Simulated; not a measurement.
# CH5KN: results and run times by method

CH5KN has 8 atoms, and is taken here with a charge of +1 and with spin multiplicity 1. A run at the r²SCAN-D4/def2-SVP level (77 basis functions) took 3.6 s, on 2 threads of an AMD EPYC (Zen 3).

Neighbour distances: K–N 2.60 Å, C–N 1.14 Å, K–H 2.90 Å, C–H 1.06 Å. No bond of normal length joins CH2KN, H, H and H, which come within 0.81 Å. Single points, computed with an electronic-structure code. Each run used 2 threads of an AMD EPYC (Zen 3).
- r²SCAN-D4 (def2-SVP, 77 functions; no search from other starts): 3.6 s; energy −695.29296 hartree
- HF (STO-3G, 28 functions): 0.70 s; energy −686.94708 hartree

No cost ratio is given, since the runs differ in settings.

The r²SCAN-D4/def2-SVP run was launched with `dft run input.yaml --threads 2 --pin off --max-ram 4350MiB --events-out events.jsonl --progress --plain --runs-dir runs`.

Times are wall-clock times, each measured once on a host shared with other jobs, which makes it rough. The program was a development build of December 2026, and later builds may differ in speed. Unless noted, its times include a search for a lower state from other starts. The results hold for the settings shown, and need not be converged.
